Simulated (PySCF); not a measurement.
# Timings for C4H9ClF2Si: KT3, PBE0 and more

C4H9ClF2Si (SMILES C[Si](C)(C)C(F)(F)Cl) has 17 atoms, and is taken here as neutral and with spin multiplicity 1. An NMR calculation at the PBE0/pcSseg-2 level (428 basis functions) finished in 4.1 min in PySCF, on 2 threads of an Intel Xeon at 2.5 GHz. Every run below took under five minutes.

Neighbour distances: C–Cl 1.79 Å, Si–C 1.86 to 1.94 Å, C–F 1.35 Å, C–H 1.09 Å. NMR calculations, computed with PySCF 2.14.0 (with in-house routines). Settings: pcSseg-2 (428 functions); density fitting. Hardware for each run: 2 threads of an Intel Xeon at 2.5 GHz.

| Method | Mean C shielding (ppm) | Mean H shielding (ppm) | HOMO–LUMO gap (eV) | Wall time | Notes |
| --- | --- | --- | --- | --- | --- |
| KT3 | 148.9 | 31.37 | 6.54 | 4.1 min |  |
| B97-2 | 151.5 | 31.38 | 8.51 | 3.3 min |  |
| PBE0 | 152.0 | 31.27 | 8.73 | 4.1 min | also field gradients |
| ωB97X-D | 152.4 | 31.39 | 12.27 | 4.5 min |  |

On like hardware and at like settings, ωB97X-D took about 1.1 times as long as KT3. No ratio to KT3 is drawn for PBE0, since the runs differ in settings.

Each time is the wall time of a single run on a shared host, where other jobs can slow it. Results belong to these settings; their convergence is not shown here.
